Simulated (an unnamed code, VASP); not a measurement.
# Timings for YAl3N4: PBE, HSE06 and more

The system is a crystal of composition YAl3N4. A run at the HSE06 level (8 atoms, 6×6×2 k mesh) took 40 s in the unnamed code, on 4 threads of an Intel Xeon Platinum 8488C (Sapphire Rapids).

Cell: 8 atoms, space group P3m1, edges of 3.250, 3.250 and 10.619 Å, angles of 90°, 90° and 120°, 12.14 Å³ per atom. Single points with forces, stress and bands on a path, run with the unnamed code. Settings: no spin polarisation. Hardware for each run: 4 threads of an Intel Xeon Platinum 8488C (Sapphire Rapids).

| Method | Basis | k mesh | Gap (eV) | Pressure (GPa) | Largest force (eV/Å) | Wall time | Notes |
| --- | --- | --- | --- | --- | --- | --- | --- |
| PBE | PAW, 420 eV | 12×12×4 | 2.38 | 3.3 | 0.138 | 4.7 s | also fields on a grid |
| r²SCAN | PAW, 500 eV | 12×12×4 | 2.82 | 0.0 | 0.003 | 7.4 s | also fields on a grid |
| HSE06 | PAW, 420 eV | 6×6×2 | 3.45 | −0.7 | 0.259 | 40 s | also fields on a grid |
| PBE0 | PAW, 420 eV | 6×6×2 | 4.15 | −0.7 | 0.259 | 42 s |  |

No ratio to PBE is drawn for r²SCAN, HSE06 or PBE0, since the runs differ in settings.

The cell is the same as above. Single points with forces and stress, computed with VASP 6.6.1. Settings: plane waves to 520 eV with PAW (Al, N, Y_sv); no spin polarisation.

| Method | k mesh | Gap (eV) | Pressure (GPa) | Largest force (eV/Å) | Notes |
| --- | --- | --- | --- | --- | --- |
| PBE | 12×12×4 | 2.38 | 3.1 | 0.149 | also fields on a grid |
| r²SCAN | 12×12×4 | 2.83 | −0.2 | 0.035 |  |
| PBE0 | 6×6×2 | 4.17 | −1.0 | 0.273 | PRECFOCK = Fast |

From PBE to r²SCAN the gap goes from 2.38 to 2.83 eV.

Starting cell: 8 atoms, space group P3m1, edges of 3.275, 3.275 and 10.671 Å, angles of 90°, 90° and 120°, 12.39 Å³ per atom. Relaxation of cell and atoms, run with the unnamed code. Settings: plane waves to 500 eV with PAW; a 12×12×2 k mesh; no spin polarisation. r²SCAN took 18 s on 4 threads of an Intel Xeon Platinum 8488C (Sapphire Rapids). Result: relaxed volume 12.14 Å³/atom, gap 2.82 eV.

The HSE06 run was launched with `dft run input.yaml --threads 4 --pin off --max-ram 6451MiB --backend cpu --events-out ev --progress --plain --runs-dir out`.

Times are wall-clock times, each measured once on a shared host, where other jobs can slow it. The unnamed code was a development build of December 2026, and later builds may differ in speed. Gaps are read on the k mesh, which can miss the band edges. The results hold for the settings shown, and need not be converged.
